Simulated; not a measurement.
# How long does CCSD(T) take for Si2N2H7?

Si2N2H7 has 11 atoms, and is taken here with a charge of +1 and with spin multiplicity 1. A run at the CCSD(T)/def2-SVP level (99 basis functions) took 7.5 s, on 2 threads of an Intel Xeon Platinum 8259CL (Cascade Lake). Every run below took under a minute.

Neighbour distances: Si–Si 2.67 Å, Si–N 1.73 to 1.90 Å, Si–H 1.48 Å, N–H 1.02 to 1.03 Å. Single points, run with an electronic-structure code. Hardware for each run: 2 threads of an Intel Xeon Platinum 8259CL (Cascade Lake).
- PBE0 (def2-TZVPD, 223 functions; also forces): 9.9 s; energy −692.23137 hartree, HOMO–LUMO gap 6.89 eV
- MP2 (def2-TZVPP, 244 functions; 12 frozen orbitals): 8.4 s; energy −691.43613 hartree, correlation energy −0.65055 hartree
- CCSD(T) (def2-SVP, 99 functions; 12 frozen orbitals): 7.5 s; energy −691.02514 hartree, correlation energy −0.58696 hartree

No ratio to PBE0/def2-TZVPD is drawn for MP2/def2-TZVPP or CCSD(T)/def2-SVP, since the runs differ in settings.

Another geometry was used too. Neighbour distances: Si–Si 2.73 Å, Si–N 1.74 to 1.89 Å, Si–H 1.45 Å, N–H 1.01 to 1.02 Å. Single point, computed with an electronic-structure code. Settings: def2-SVP (99 functions); no search from other starts. r²SCAN-D4 took 1.8 s on 2 threads of an Intel Xeon Platinum 8259CL (Cascade Lake). Result: energy −692.14471 hartree, HOMO–LUMO gap 5.15 eV.

The CCSD(T)/def2-SVP run was launched with `dft run input.yaml --threads 2 --pin off --max-ram 4350MiB --events-out events.jsonl --progress --plain --runs-dir runs`.

Times are wall-clock times, each measured once on a shared host, where other jobs can slow it. The times of the program are those of a development build of December 2026. Unless noted, its times include a search for a lower state from other starts. Results belong to these settings; their convergence is not shown here.
